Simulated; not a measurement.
# How long does r²SCAN take for LiRh2Sb?

The system is a crystal of composition LiRh2Sb. A relaxation of cell and atoms at the r²SCAN level (4 atoms, 14×14×14 k mesh) needed 2.2 min, on 1 thread of an Arm Neoverse V1.

Starting cell: 4 atoms, space group Fm-3m, edges of 4.374 Å, angles of 60°, 14.79 Å³ per atom. Relaxation of cell and atoms, run with an electronic-structure code. Settings: plane waves to 500 eV with PAW; a 14×14×14 k mesh; no spin polarisation. r²SCAN took 2.2 min on 1 thread of an Arm Neoverse V1. Result: relaxed volume 14.43 Å³/atom, no gap.

Starting cell: 4 atoms, space group Fm-3m, edges of 4.338 Å, angles of 60°, 14.43 Å³ per atom. Relaxation of cell and atoms, run with an electronic-structure code. Settings: plane waves to 420 eV with PAW; a 6×6×6 k mesh; no spin polarisation. PBE took 4.9 s on 1 thread of an Intel Xeon Platinum 8488C (Sapphire Rapids). Result: relaxed volume 14.79 Å³/atom, no gap.

The r²SCAN run was launched with `dft run input.yaml --threads 1 --pin off --max-ram 2560MiB --backend cpu --events-out ev --progress --plain --runs-dir out`.

Times are wall-clock times, each measured once on a host shared with other jobs, which makes it rough. The times of the program are those of a development build of December 2026. Results belong to these settings; their convergence is not shown here.
